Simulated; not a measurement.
# The cost of calculations on SnCNH6Cl3

The system is a crystal of composition SnCNH6Cl3. A run at the HSE06 level (12 atoms, 4×4×4 k mesh) needed 4.1 min, on 2 threads of an Arm Neoverse V2. Every run below took under five minutes.

Cell: 12 atoms, space group Pm, edges of 5.769, 5.561 and 5.766 Å, angles of 90°, 91.5° and 90°, 15.41 Å³ per atom. Single points with forces and stress, computed with an electronic-structure code. Settings: a 4×4×4 k mesh. Each one ran with 2 threads of an Arm Neoverse V2.
- PBE-D3(BJ)+SOC (plane waves to 420 eV with fully relativistic PAW; noncollinear spin): 65 s; gap 1.81 eV, pressure −0.1 GPa, largest force 0.017 eV/Å
- HSE06 (plane waves to 420 eV with PAW; no spin polarisation): 4.1 min; gap 2.67 eV, pressure −0.2 GPa, largest force 0.427 eV/Å

No ratio is drawn from the two times, since the runs differ in settings.

The HSE06 run was launched with `dft run input.yaml --threads 2 --pin off --max-ram 5120MiB --backend cpu --events-out ev --progress --plain --runs-dir out`.

Times are wall-clock times, each measured once on a shared host, where other jobs can slow it. The times of the program are those of a development build of December 2026. With spin, its times can include a search for a lower state. Gaps are read on the k mesh, which can miss the band edges. The results hold for the settings shown, and need not be converged.
